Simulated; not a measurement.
How long does CCSD(T) take for SrSe2?

SrSe2 has 3 atoms, and is taken here with a charge of −1 and with spin multiplicity 4, which need not be its ground state. A run at the CCSD(T)/def2-SVPD level (108 basis functions) needed 10 s, on 4 threads of an Arm Neoverse V2, building on an earlier run.

Neighbour distances: Sr–Se 2.98 Å. Single points, run with an electronic-structure code. Settings: unrestricted; no search from other starts. Each run used 4 threads of an Arm Neoverse V2.

Method     Basis                       Energy (hartree)  Correlation energy (hartree)  Wall time  Notes
PBE-D4     def2-TZVPD (147 functions)  −4833.18326       –                             7.5 s      core potential; started from an earlier run
revPBE-D4  def2-TZVPD (147 functions)  −4833.53686       –                             7.5 s      core potential; started from an earlier run
r²SCAN-D4  def2-TZVPD (147 functions)  −4833.89779       –                             21 s       core potential; started from an earlier run
HF         STO-3G (58 functions)       −7846.15456       –                             0.95 s
HSE06-D4   def2-TZVPD (147 functions)  −4833.33998       –                             9.0 s      core potential; started from an earlier run
PBE0-D4    def2-TZVPD (147 functions)  −4833.33522       –                             8.0 s      core potential; started from an earlier run
ωB97M-V    def2-TZVPD (147 functions)  −4833.57383       –                             51 s       core potential; started from an earlier run
MP2        def2-TZVPD (147 functions)  −4830.82477       −0.64170                      2.7 s      18 frozen orbitals; core potential; started from an earlier run
RPA@PBE    def2-TZVPD (147 functions)  −4831.14209       −1.00575                      8.5 s      18 frozen orbitals; core potential; started from an earlier run
CCSD(T)    def2-SVPD (108 functions)   −4830.12632       −0.54034                      10 s       18 frozen orbitals; core potential; started from an earlier run

No ratio to PBE-D4/def2-TZVPD is drawn for the higher levels, because of different settings or a start from an earlier run. The highest filled level lies above zero in at least one run, where the extra charge is then held only by the finite basis.

The CCSD(T)/def2-SVPD run was launched with:
    dft run in.yaml --threads 4 --pin off --events-out ev --progress --plain --max-ram 3916MiB

Times are wall-clock times, each measured once on a host shared with other jobs, which makes it rough. The times of the program are those of a development build of December 2026. The results hold for the settings shown, and need not be converged.
